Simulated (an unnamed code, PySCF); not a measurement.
# The cost of calculations on C4H6O4S

C4H6O4S (SMILES CS(=O)(=O)C1CC(=O)O1) has 15 atoms, and is taken here as neutral and with spin multiplicity 1. A run at the CCSD(T)/def2-SVP level (160 basis functions) needed 27 s in the unnamed code, on 4 threads of an AMD EPYC 9R45 (Zen 5).

Neighbour distances include: S–O 1.48 Å, C–S 1.81 to 1.85 Å, C–O 1.19 to 1.45 Å, C–C 1.53 Å. Single points, run with the unnamed code. Each run used 4 threads of an AMD EPYC 9R45 (Zen 5).

| Method | Basis | Energy (hartree) | Correlation energy (hartree) | Wall time | Notes |
| --- | --- | --- | --- | --- | --- |
| MP2 | def2-TZVPP (374 functions) | −853.86558 | −1.78511 | 5.4 s | 13 frozen orbitals |
| CCSD(T) | def2-SVP (160 functions) | −852.85424 | −1.51234 | 27 s | 13 frozen orbitals |

No cost ratio is given, since the runs differ in settings.

Another geometry was used too. Neighbour distances include: S–O 1.43 to 1.44 Å, C–S 1.81 to 1.85 Å, C–O 1.18 to 1.42 Å, C–C 1.52 Å. NMR calculation with field gradients and fields on a grid, run with PySCF 2.14.0 (with in-house routines). Settings: pcSseg-1 (190 functions); density fitting; PBE0. Result: mean C shielding 102.4 ppm, mean H shielding 28.19 ppm, HOMO–LUMO gap 8.16 eV.

Another geometry was used too. Neighbour distances include: S–O 1.43 Å, C–S 1.82 to 1.85 Å, C–O 1.18 to 1.42 Å, C–C 1.52 Å. Single point, run with the unnamed code. Settings: def2-SVP (160 functions); no search from other starts. r²SCAN-D4 took 0.94 s on 4 threads of an AMD EPYC 9R45 (Zen 5). Result: energy −854.30760 hartree.

The CCSD(T)/def2-SVP run was launched with `dft run input.yaml --threads 4 --pin off --max-ram 7830MiB --events-out events.jsonl --progress --plain --runs-dir runs`.

Times are wall-clock times, each measured once on a host shared with other jobs, which makes it rough. The unnamed code was a development build of December 2026, and later builds may differ in speed. Unless noted, its times include a search for a lower state from other starts. The results hold for the settings shown, and need not be converged.
